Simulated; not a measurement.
GeSi: results and run times by method

GeSi has 2 atoms, and is taken here as neutral and with spin multiplicity 5, which need not be its ground state. A run at the CCSDT(Q)/aug-cc-pVDZ level (63 basis functions) needed 1.9 min, on 1 thread of an Intel Xeon at 2.5 GHz. Every run below took under five minutes.

Neighbour distances: Ge–Si 2.46 Å. Single points, computed with an electronic-structure code. Settings: unrestricted.

Method    Basis                        Energy (hartree)  Correlation energy (hartree)  Dipole (D)  Wall time  Hardware                                            Notes
PBE       aug-cc-pVDZ (63 functions)   −2365.86669       –                             –           10 s       1 thread, Intel Xeon at 2.5 GHz
r²SCAN    aug-cc-pVTZ (109 functions)  −2366.36049       –                             0.11        5.5 s      1 × NVIDIA H100 + 2 threads, AMD EPYC 7R13 (Zen 3)  also forces
HF        aug-cc-pVDZ (63 functions)   −2364.17181       –                             –           19 s       1 thread, Intel Xeon at 2.5 GHz
B3LYP     aug-cc-pVDZ (63 functions)   −2366.38588       –                             –           17 s       1 thread, Intel Xeon at 2.5 GHz
BHLYP     aug-cc-pVDZ (63 functions)   −2366.30398       –                             –           9.6 s      1 thread, Intel Xeon at 2.5 GHz
r²SCAN0   aug-cc-pVDZ (63 functions)   −2366.26272       –                             –           26 s       1 thread, Intel Xeon at 2.5 GHz
B2PLYP    aug-cc-pVDZ (63 functions)   −2365.78320       –                             –           14 s       1 thread, Intel Xeon at 2.5 GHz                     19 frozen orbitals
MP2       aug-cc-pVDZ (63 functions)   −2364.30380       −0.13198                      –           21 s       1 thread, Intel Xeon at 2.5 GHz                     14 frozen orbitals; also forces
RPA@PBE   aug-cc-pVDZ (63 functions)   −2364.39099       −0.23972                      –           13 s       1 thread, Intel Xeon at 2.5 GHz                     19 frozen orbitals
CCSD(T)   aug-cc-pVDZ (63 functions)   −2364.32081       −0.14900                      –           53 s       1 thread, Intel Xeon at 2.5 GHz                     19 frozen orbitals
CCSD(T)   aug-cc-pVTZ (109 functions)  −2364.42124       −0.17292                      –           9.5 s      1 × NVIDIA H100 + 2 threads, AMD EPYC 7R13 (Zen 3)  19 frozen orbitals; also forces
CCSDT(Q)  aug-cc-pVDZ (63 functions)   −2364.32277       −0.15096                      –           1.9 min    1 thread, Intel Xeon at 2.5 GHz                     19 frozen orbitals

No ratio to PBE/aug-cc-pVDZ is drawn for the higher levels, because of different hardware or settings or searches for a lower state. CCSDT(Q)/aug-cc-pVDZ lies 1.96 millihartree below CCSD(T)/aug-cc-pVDZ. A busy host probably lengthened several of these runs.

The CCSDT(Q)/aug-cc-pVDZ run was launched with:
    dft run in.yaml --threads 1 --pin off --events-out ev --progress --plain --max-ram 2393MiB

Times are wall-clock times, each measured once on a host shared with other jobs, which makes it rough. Other jobs may have used the GPU too. The times of the program are those of a development build of December 2026. Unless noted, its times include a search for a lower state from other starts. The results hold for the settings shown, and need not be converged.
